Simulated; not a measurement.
# The cost of calculations on Zn3O

The system is a crystal of composition Zn3O. A run at the r²SCAN level (4 atoms, 12×12×6 k mesh) took 51 s, on 1 thread of an Intel Xeon at 2.5 GHz (Skylake/Cascade Lake). Every run below took under five minutes.

Cell: 4 atoms, space group P3m1, edges of 3.098, 3.098 and 6.886 Å, angles of 90°, 90° and 120°, 14.31 Å³ per atom. Single points with forces and stress, computed with an electronic-structure code. Settings: a 12×12×6 k mesh; no spin polarisation. Each one ran with 1 thread of an Intel Xeon at 2.5 GHz (Skylake/Cascade Lake).
- PBE (plane waves to 420 eV with PAW; also bands on a path, DOS, Bader charges, populations and fields on a grid): 2.7 min; no gap, pressure 0.0 GPa, largest force 0.001 eV/Å
- r²SCAN (plane waves to 500 eV with PAW): 51 s; no gap, pressure −4.3 GPa, largest force 0.199 eV/Å

No ratio is drawn from the two times, since the runs differ in settings.

The r²SCAN run was launched with `dft run input.yaml --threads 1 --pin off --max-ram 2560MiB --backend cpu --events-out ev --progress --plain --runs-dir out`.

Times are wall-clock times, each measured once on a shared host, where other jobs can slow it. The program was a development build of December 2026, and later builds may differ in speed. The results hold for the settings shown, and need not be converged.
